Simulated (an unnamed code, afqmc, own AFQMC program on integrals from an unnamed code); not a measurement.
ScB at 15 levels of theory: results, times and hardware

ScB has 2 atoms, and is taken here as neutral and with spin multiplicity 3, which need not be its ground state. A run at the full CI/def2-SVP level (45 basis functions) took 13 min in the unnamed code, on 1 thread of an Arm Neoverse N1.

No bond of normal length joins Sc and B, which come within 5.80 Å. The geometry need not be a minimum. Single points, computed with the unnamed code. Settings: def2-SVP (45 functions). Hardware for each run: 1 thread of an Arm Neoverse N1.

Method          Energy (hartree)  Correlation energy (hartree)  Dipole (D)  Wall time  Notes
LDA             −782.87301        –                             –           2.5 min    unrestricted
PBE             −784.86061        –                             –           1.8 min    unrestricted
r²SCAN          −785.07583        –                             0.55        9.3 min    unrestricted; also forces
HF              −784.12918        –                             –           5.5 s      unrestricted
B3LYP           −785.16630        –                             –           23 s       unrestricted
r²SCANh         −785.07461        –                             –           4.8 min    unrestricted
ωB97M-V         −785.09345        –                             0.12        7.6 min    unrestricted; also forces
B2PLYP          −784.88928        –                             –           77 s       10 frozen orbitals; unrestricted
MP2             −784.18699        −0.06200                      –           20 s       10 frozen orbitals; restricted open-shell
RPA@PBE         −784.30169        −0.19159                      –           3.4 min    10 frozen orbitals; unrestricted
SC-NEVPT2(4,4)  −784.19149        –                             –           17 s       frozen core; restricted open-shell
CCSD(T)         −784.22080        −0.09581                      –           45 s       10 frozen orbitals; restricted open-shell; also forces
CCSDT(Q)        −784.22244        −0.09326                      –           2.0 min    10 frozen orbitals; unrestricted
full CI         −784.22153        –                             –           13 min     10 frozen orbitals; restricted open-shell

No ratio to PBE is drawn for the higher levels, because of different settings or searches for a lower state. ⟨S²⟩ of the unrestricted determinant reaches 2.41, against 2.00 for a pure spin state. MP2 gives 65 % of the correlation energy of CCSD(T).

Another geometry was used too. Neighbour distances: Sc–B 1.93 Å. The geometry need not be a minimum. Single point, computed with afqmc (an in-house AFQMC program). Settings: def2-TZVP (76 functions); unrestricted; 6 correlated electrons; integrals made beforehand. AFQMC/HF (phaseless, with the HF trial state; statistical error 0.78 millihartree) result: energy −784.37991 hartree.

The full CI/def2-SVP run was launched with:
    dft run in.yaml --threads 1 --pin off --events-out ev --progress --plain --max-ram 2393MiB

Each time is the wall time of a single run on a shared host, where other jobs can slow it. The times of the unnamed code are those of a development build of December 2026. Unless noted, its times include a search for a lower state from other starts. The results hold for the settings shown, and need not be converged.
